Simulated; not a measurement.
# Timings for CO: PBE, CCSD(T) and more

CO has 2 atoms, and is taken here with a charge of +1 and with spin multiplicity 6, which need not be its ground state. A run at the CCSD(T)/def2-QZVPP level (114 basis functions) finished in 3.9 s, on 4 threads of an Arm Neoverse N1.

Neighbour distances: C–O 1.31 Å. Single points, run with an electronic-structure code.

| Method | Basis | Energy (hartree) | Correlation energy (hartree) | Wall time | Hardware | Notes |
| --- | --- | --- | --- | --- | --- | --- |
| PBE | 6-31G (18 functions) | −112.22560 | – | 0.30 s | 1 thread, Intel Xeon Platinum 8375C (Ice Lake) | unrestricted |
| revPBE | 6-31G (18 functions) | −112.33062 | – | 0.30 s | 1 thread, Intel Xeon Platinum 8375C (Ice Lake) | unrestricted |
| r²SCAN | 6-31G (18 functions) | −112.31942 | – | 0.72 s | 1 thread, Intel Xeon Platinum 8375C (Ice Lake) | unrestricted; also forces |
| HF | 6-31G (18 functions) | −111.95914 | – | 0.09 s | 1 thread, Intel Xeon Platinum 8375C (Ice Lake) | unrestricted |
| B3LYP | 6-31G (18 functions) | −112.35218 | – | 0.30 s | 1 thread, Intel Xeon Platinum 8375C (Ice Lake) | unrestricted |
| PBE0 | 6-31G (18 functions) | −112.24592 | – | 0.36 s | 1 thread, Intel Xeon Platinum 8375C (Ice Lake) | unrestricted; also forces |
| ωB97M-V | 6-31G (18 functions) | −112.32407 | – | 1.4 s | 1 thread, Intel Xeon Platinum 8375C (Ice Lake) | unrestricted; also forces |
| B2PLYP | 6-31G (18 functions) | −112.24722 | – | 0.33 s | 1 thread, Intel Xeon Platinum 8375C (Ice Lake) | 2 frozen orbitals; unrestricted |
| RPA@PBE | 6-31G (18 functions) | −112.09881 | −0.14630 | 0.33 s | 1 thread, Intel Xeon Platinum 8375C (Ice Lake) | 2 frozen orbitals; unrestricted |
| CCSD(T) | 6-31G (18 functions) | −112.03681 | −0.07767 | 0.42 s | 1 thread, Intel Xeon Platinum 8375C (Ice Lake) | 2 frozen orbitals; unrestricted; also forces |
| CCSD(T) | def2-QZVPP (114 functions) | −112.26583 | −0.21894 | 3.9 s | 4 threads, Arm Neoverse N1 | 2 frozen orbitals; unrestricted |
| CCSDT(Q) | 6-31G (18 functions) | −112.03706 | −0.07790 | 1.8 s | 1 thread, Intel Xeon Platinum 8375C (Ice Lake) | 2 frozen orbitals; unrestricted |
| CCSDTQ | 6-31G (18 functions) | −112.03706 | −0.07791 | 17 s | 1 thread, Intel Xeon Platinum 8375C (Ice Lake) | 2 frozen orbitals; unrestricted |
| full CI | 6-31G (18 functions) | −112.03697 | – | 4.5 s | 1 thread, Intel Xeon Platinum 8375C (Ice Lake) | 2 frozen orbitals; restricted open-shell |

No ratio to PBE/6-31G is drawn for the higher levels, because of different hardware or settings or searches for a lower state. CCSDTQ/6-31G lies 0.25 millihartree below CCSD(T)/6-31G.

The CCSD(T)/def2-QZVPP run was launched with `dft run in.yaml --threads 4 --pin off --events-out ev --progress --plain --max-ram 9574MiB`.

Times are wall-clock times, each measured once on a shared host, where other jobs can slow it. The times of the program are those of a development build of December 2026. Unless noted, its times include a search for a lower state from other starts. The results hold for the settings shown, and need not be converged.
